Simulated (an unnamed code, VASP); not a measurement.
# What PBE and r²SCAN cost for LiAl3Si9N14O2

The system is a periodic cell of composition LiAl3Si9N14O2. A run at the r²SCAN level (29 atoms, 4×4×4 k mesh) needed 3.2 min in the unnamed code, on 1 thread of an Intel Xeon Platinum 8488C (Sapphire Rapids).

Cell: 29 atoms, space group P1, edges of 5.712, 7.865 and 7.877 Å, angles of 60.4°, 89.8° and 89.9°, 10.61 Å³ per atom. Single points with forces, stress, populations and field gradients, computed with the unnamed code. Settings: a 4×4×4 k mesh; no spin polarisation. Hardware for each run: 1 thread of an Intel Xeon Platinum 8488C (Sapphire Rapids).
- PBE (plane waves to 420 eV with PAW): 1.8 min; gap 3.87 eV, pressure 0.6 GPa, largest force 0.146 eV/Å
- r²SCAN (plane waves to 500 eV with PAW): 3.2 min; gap 4.46 eV, pressure −4.7 GPa, largest force 0.242 eV/Å

No ratio is drawn from the two times, since the runs differ in settings.

The cell is the same as above. Single point with forces, stress and field gradients, run with VASP 6.6.1. Settings: plane waves to 520 eV with PAW (Al, Li_sv, N, O, Si); a 4×4×4 k mesh; no spin polarisation. r²SCAN result: gap 4.49 eV, largest force 0.245 eV/Å.

The r²SCAN (unnamed code) run was launched with `dft run input.yaml --threads 1 --pin off --max-ram 2560MiB --backend cpu --events-out ev --progress --plain --runs-dir out`.

Times are wall-clock times, each measured once on a shared host, where other jobs can slow it. The times of the unnamed code are those of a development build of December 2026. Gaps are read on the k mesh, which can miss the band edges. The results hold for the settings shown, and need not be converged.
